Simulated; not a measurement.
# The cost of calculations on Ta6O

The system is a periodic cell of composition Ta6O. A relaxation of cell and atoms at the r²SCAN level (14 atoms, 8×4×8 k mesh) took 19 min, on 4 threads of an Intel Xeon at 2.5 GHz (Skylake/Cascade Lake).

Starting cell: 14 atoms, edges of 4.890, 9.726 and 4.900 Å, angles of 90°, 95.8° and 90°, 16.56 Å³ per atom. Relaxations of cell and atoms, run with an electronic-structure code. Settings: an 8×4×8 k mesh; no spin polarisation.

| Method | Basis | Relaxed volume (Å³/atom) | Gap (eV) | Wall time | Hardware | Notes |
| --- | --- | --- | --- | --- | --- | --- |
| PBE | PAW, 420 eV | 16.51 | none | 2.2 min | 4 threads, Intel Xeon 6975P-C (Granite Rapids) |  |
| PBEsol | PAW, 420 eV | 15.99 | none | 7.5 min | 4 threads, Intel Xeon Platinum 8259CL (Cascade Lake) | also fields on a grid |
| r²SCAN | PAW, 500 eV | 16.27 | none | 19 min | 4 threads, Intel Xeon at 2.5 GHz (Skylake/Cascade Lake) |  |

No ratio to PBE is drawn for r²SCAN, since the runs differ in hardware and settings.

The r²SCAN run was launched with `dft run input.yaml --threads 4 --pin off --max-ram 10240MiB --backend cpu --events-out ev --progress --plain --runs-dir out`.

Times are wall-clock times, each measured once on a shared host, where other jobs can slow it. The times of the program are those of a development build of December 2026. Results belong to these settings; their convergence is not shown here.
